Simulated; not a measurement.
# Timings for GaBNF: r²SCAN, CCSD(T) and more

GaBNF (SMILES FB=[N][Ga]) has 4 atoms, and is taken here as neutral and with spin multiplicity 1. A run at the CCSD(T)/def2-TZVPP level (141 basis functions) needed 23 s, on 1 thread of an Intel Xeon at 2.5 GHz (Skylake/Cascade Lake).

Neighbour distances: Ga–N 1.86 Å, B–F 1.29 Å, B–N 1.27 Å. Single points, run with an electronic-structure code. Each one ran with 1 thread of an Intel Xeon at 2.5 GHz (Skylake/Cascade Lake).

| Method | Basis | Energy (hartree) | Correlation energy (hartree) | HOMO–LUMO gap (eV) | Dipole (D) | Wall time | Notes |
| --- | --- | --- | --- | --- | --- | --- | --- |
| PBE0 | def2-TZVPD (168 functions) | −2104.01086 | – | 5.79 | 0.27 | 12 s | also forces |
| CCSD(T) | def2-TZVPP (141 functions) | −2102.74617 | −0.75523 | – | – | 23 s | 12 frozen orbitals |

No ratio is drawn from the two times, since the runs differ in settings.

Another geometry was used too. Neighbour distances: Ga–N 1.90 Å, B–F 1.30 Å, B–N 1.27 Å. Single point, run with an electronic-structure code. Settings: def2-SVP (74 functions); no search from other starts. r²SCAN-D4 took 3.0 s on 1 thread of an Intel Xeon at 2.5 GHz (Skylake/Cascade Lake). Result: energy −2103.89930 hartree, HOMO–LUMO gap 4.53 eV.

The CCSD(T)/def2-TZVPP run was launched with `dft run input.yaml --threads 1 --pin off --max-ram 2610MiB --events-out events.jsonl --progress --plain --runs-dir runs`.

Each time is the wall time of a single run on a host shared with other jobs, which makes it rough. The program was a development build of December 2026, and later builds may differ in speed. Unless noted, its times include a search for a lower state from other starts. Results belong to these settings; their convergence is not shown here.
